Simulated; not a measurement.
# C5H4FNSe at 3 levels of theory: results, times and hardware

C5H4FNSe (SMILES C=Cc1nc(F)c[se]1) has 12 atoms, and is taken here as neutral and with spin multiplicity 1. A run at the CCSD(T)/def2-SVP level (150 basis functions) took 58 s, on 4 threads of an Arm Neoverse V1. Every run below took under a minute.

Neighbour distances include: C–Se 1.87 to 1.91 Å, C–F 1.33 Å, C–N 1.30 to 1.35 Å, C–C 1.34 to 1.46 Å. Single points, run with an electronic-structure code. Each run used 4 threads of an Arm Neoverse V1.

| Method | Basis | Energy (hartree) | Correlation energy (hartree) | Wall time | Notes |
| --- | --- | --- | --- | --- | --- |
| MP2 | def2-TZVPP (321 functions) | −2746.98545 | −1.50367 | 15 s | 16 frozen orbitals |
| CCSD(T) | def2-SVP (150 functions) | −2746.08846 | −1.30751 | 58 s | 16 frozen orbitals |

No cost ratio is given, since the runs differ in settings.

Another geometry was used too. Neighbour distances include: C–Se 1.85 to 1.92 Å, C–F 1.33 Å, C–N 1.29 to 1.34 Å, C–C 1.33 to 1.44 Å. Single point, computed with an electronic-structure code. Settings: def2-SVP (150 functions); no search from other starts. r²SCAN-D4 took 2.5 s on 4 threads of an Arm Neoverse V1. Result: energy −2748.31080 hartree.

The CCSD(T)/def2-SVP run was launched with `dft run input.yaml --threads 4 --pin off --max-ram 7830MiB --events-out events.jsonl --progress --plain --runs-dir runs`.

Each time is the wall time of a single run on a host shared with other jobs, which makes it rough. The times of the program are those of a development build of December 2026. Unless noted, its times include a search for a lower state from other starts. The results hold for the settings shown, and need not be converged.
